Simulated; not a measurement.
# Timings for C4H14BN: HF and r²SCAN

C4H14BN (SMILES C[BH2-][N+](C)(C)C) has 20 atoms, and is taken here as neutral and with spin multiplicity 1. A run at the r²SCAN-D4/def2-SVP level (154 basis functions) needed 2.1 s, on 4 threads of an Arm Neoverse V1. Every run below took under ten seconds.

Neighbour distances include: C–N 1.46 Å, B–N 1.68 Å, B–C 1.62 Å, C–H 1.09 Å. Single points, run with an electronic-structure code. Each one ran with 4 threads of an Arm Neoverse V1.

| Method | Basis | Energy (hartree) | Wall time | Notes |
| --- | --- | --- | --- | --- |
| r²SCAN-D4 | def2-SVP (154 functions) | −240.11833 | 2.1 s | no search from other starts |
| HF | STO-3G (44 functions) | −235.91080 | 0.20 s |  |

No ratio is drawn from the two times, since the runs differ in settings.

The r²SCAN-D4/def2-SVP run was launched with `dft run input.yaml --threads 4 --pin off --max-ram 7830MiB --events-out events.jsonl --progress --plain --runs-dir runs`.

Times are wall-clock times, each measured once on a shared host, where other jobs can slow it. The times of the program are those of a development build of December 2026. Unless noted, its times include a search for a lower state from other starts. The results hold for the settings shown, and need not be converged.
